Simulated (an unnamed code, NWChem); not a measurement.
# The cost of calculations on C8H18

C8H18 (SMILES CCC(C)(CC)CC) has 26 atoms, and is taken here as neutral and with spin multiplicity 1. A run at the MP2/cc-pVTZ level (484 basis functions) took 42 s in the unnamed code, on 4 threads of an AMD EPYC 7R43 (Zen 3).

Neighbour distances: C–C 1.53 to 1.55 Å, C–H 1.09 to 1.10 Å. Single points, computed with the unnamed code. Each one ran with 4 threads of an AMD EPYC 7R43 (Zen 3).

| Method | Basis | Energy (hartree) | Dipole (D) | Wall time | Notes |
| --- | --- | --- | --- | --- | --- |
| PBE-D4 | def2-TZVPP | −315.37254 | 0.06 | 18 s | also forces |
| r²SCAN-D4 | def2-TZVPP | −315.61773 | 0.05 | 27 s | also forces |
| B3LYP-D4 | def2-TZVPP | −315.86585 | 0.06 | 32 s | also forces |
| PBE0-D4 | def2-TZVPP | −315.43771 | 0.06 | 31 s | also forces |
| ωB97M-V | def2-TZVPP | −315.62439 | 0.06 | 63 s | also forces |
| B2PLYP | def2-TZVPP | −315.50058 | – | 55 s |  |
| MP2 | cc-pVTZ (484 functions) | −314.96353 | – | 42 s |  |

At the same numerical settings on the same kind of machine, r²SCAN-D4/def2-TZVPP took about 1.5 times as long as PBE-D4/def2-TZVPP, and ωB97M-V/def2-TZVPP about 3.5 times. No ratio to PBE-D4/def2-TZVPP is drawn for B2PLYP/def2-TZVPP or MP2/cc-pVTZ, since the runs differ in settings.

Another geometry was used too. Neighbour distances: C–C 1.52 to 1.54 Å, C–H 1.09 to 1.10 Å. Single point, computed with the unnamed code. Settings: 6-31G (108 functions). CCSD(T) (8 frozen orbitals) took 19 s on 1 thread of an AMD EPYC 9R45 (Zen 5). Result: energy −314.16035 hartree, correlation energy −0.86546 hartree.

The geometry is the same as just above. Single points with forces, run with NWChem 7.3.0.

| Method | Basis | Energy (hartree) | HOMO–LUMO gap (eV) | Dipole (D) | Hardware |
| --- | --- | --- | --- | --- | --- |
| BLYP | 6-31+G* (180 functions) | −315.46800 | 6.72 | 0.03 | 1 thread, Intel Xeon Platinum 8259CL (Cascade Lake) |
| HF | def2-SVP (202 functions) | −313.20416 | – | 0.00 | 1 thread, AMD EPYC 9R45 (Zen 5) |
| TPSSh | def2-SVP (202 functions) | −315.50805 | 9.17 | 0.01 | 1 thread, Intel Xeon Platinum 8259CL (Cascade Lake) |

No ratio to BLYP/6-31+G* is drawn for TPSSh/def2-SVP, since the runs differ in settings.

The MP2/cc-pVTZ run was launched with `dft run input.yaml --threads 4 --pin off --max-ram 11264MiB --backend cpu --events-out ev --progress --plain --runs-dir out`.

Times are wall-clock times, each measured once on a shared host, where other jobs can slow it. The unnamed code was a development build of December 2026, and later builds may differ in speed. Unless noted, its times include a search for a lower state from other starts. Results belong to these settings; their convergence is not shown here.
